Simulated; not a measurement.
# Timings for C3H6N2: PBE, CCSD(T) and more

C3H6N2 (SMILES CC1N=C1N) has 11 atoms, and is taken here as neutral and with spin multiplicity 1. A run at the CCSD(T)/def2-TZVPP level (239 basis functions) finished in 1.7 min, on 4 threads of an Intel Xeon Platinum 8259CL (Cascade Lake). Every run below took under five minutes.

Neighbour distances: C–N 1.26 to 1.53 Å, C–C 1.43 to 1.50 Å, N–H 1.00 to 1.01 Å, C–H 1.09 Å. Single points, run with an electronic-structure code. Each run used 4 threads of an Intel Xeon Platinum 8259CL (Cascade Lake).

| Method | Basis | Energy (hartree) | Correlation energy (hartree) | HOMO–LUMO gap (eV) | Dipole (D) | Wall time | Notes |
| --- | --- | --- | --- | --- | --- | --- | --- |
| PBE-D4 | def2-TZVPP (239 functions) | −227.18991 | – | 5.55 | 3.69 | 9.5 s | also forces |
| r²SCAN-D4 | def2-TZVPP (239 functions) | −227.33427 | – | 6.19 | 3.76 | 5.5 s | also forces |
| B3LYP-D4 | def2-TZVPP (239 functions) | −227.47978 | – | 7.05 | 3.73 | 5.5 s | also forces |
| PBE0-D4 | def2-TZVPP (239 functions) | −227.20314 | – | 7.65 | – | 3.4 s |  |
| ωB97X-V | def2-TZVPP (239 functions) | −227.39543 | – | 11.87 | – | 8.5 s |  |
| B2PLYP | def2-TZVPP (239 functions) | −227.27068 | – | – | – | 6.5 s | 5 frozen orbitals |
| MP2 | def2-QZVPP (465 functions) | −226.99288 | −0.96269 | – | – | 28 s | 5 frozen orbitals |
| CCSD(T) | def2-TZVPP (239 functions) | −226.99039 | −0.97063 | – | – | 1.7 min | 5 frozen orbitals |

On like hardware and at like settings, B2PLYP/def2-TZVPP took about 1.9 times as long as PBE0-D4/def2-TZVPP, and CCSD(T)/def2-TZVPP about 30 times. No ratio to PBE0-D4/def2-TZVPP is drawn for MP2/def2-QZVPP, since the runs differ in settings.

The CCSD(T)/def2-TZVPP run was launched with `dft run in.yaml --threads 4 --pin off --events-out ev --progress --plain --max-ram 10444MiB`.

Times are wall-clock times, each measured once on a shared host, where other jobs can slow it. The program was a development build of December 2026, and later builds may differ in speed. Unless noted, its times include a search for a lower state from other starts. Results belong to these settings; their convergence is not shown here.
